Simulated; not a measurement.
# Si2H5S: results and run times by method

Si2H5S (SMILES [SiH3][SiH2][S]) has 8 atoms, and is taken here as neutral and with spin multiplicity 2. A run at the CCSD(T)/def2-SVP level (79 basis functions) finished in 6.9 s, on 1 thread of an Intel Xeon 6975P-C (Granite Rapids). Every run below took under a minute.

Neighbour distances: Si–S 2.10 Å, Si–Si 2.38 Å, Si–H 1.49 to 1.50 Å. Single points, run with an electronic-structure code. Settings: unrestricted. Each one ran with 1 thread of an Intel Xeon 6975P-C (Granite Rapids).
- MP2 (def2-TZVPP, 196 functions; 15 frozen orbitals): 16 s; energy −978.73386 hartree, correlation energy −0.39777 hartree
- CCSD(T) (def2-SVP, 79 functions; 15 frozen orbitals): 6.9 s; energy −978.36699 hartree, correlation energy −0.37602 hartree

No cost ratio is given, since the runs differ in settings.

Another geometry was used too. Neighbour distances: Si–S 2.03 Å, Si–Si 2.38 Å, Si–H 1.46 Å. Single point, computed with an electronic-structure code. Settings: def2-SVP (79 functions); unrestricted; no search from other starts. r²SCAN-D4 took 2.0 s on 1 thread of an Intel Xeon 6975P-C (Granite Rapids). Result: energy −979.76639 hartree.

The CCSD(T)/def2-SVP run was launched with `dft run input.yaml --threads 1 --pin off --max-ram 2610MiB --events-out events.jsonl --progress --plain --runs-dir runs`.

Each time is the wall time of a single run on a host shared with other jobs, which makes it rough. The times of the program are those of a development build of December 2026. Unless noted, its times include a search for a lower state from other starts. Results belong to these settings; their convergence is not shown here.
